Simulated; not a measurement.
# What PBE and PBE0 cost for C3H8Si

C3H8Si has 12 atoms, and is taken here as neutral and with spin multiplicity 3, which need not be its ground state. A run at the PBE0-D4/def2-TZVP level (178 basis functions) finished in 8.6 s, on 4 threads of an Intel Xeon at 2.5 GHz. Every run below took under ten seconds.

Neighbour distances: Si–C 1.90 Å, C–C 1.34 to 1.49 Å, Si–H 1.49 to 1.50 Å, C–H 1.09 to 1.10 Å. Single points, run with an electronic-structure code. Settings: def2-TZVP (178 functions); unrestricted; no search from other starts. Each one ran with 4 threads of an Intel Xeon at 2.5 GHz.

| Method | Energy (hartree) | Wall time | Notes |
| --- | --- | --- | --- |
| PBE-D4 | −408.17376 | 8.0 s | started from an earlier run |
| r²SCAN-D4 | −408.39657 | 9.5 s | started from an earlier run |
| PBE0-D4 | −408.22757 | 8.6 s |  |

No ratio to PBE-D4 is drawn for r²SCAN-D4 or PBE0-D4, because of different settings or a start from an earlier run.

The PBE0-D4 run was launched with `dft run in.yaml --threads 4 --pin off --events-out ev --progress --plain --max-ram 3916MiB`.

Times are wall-clock times, each measured once on a shared host, where other jobs can slow it. The times of the program are those of a development build of December 2026. The results hold for the settings shown, and need not be converged.
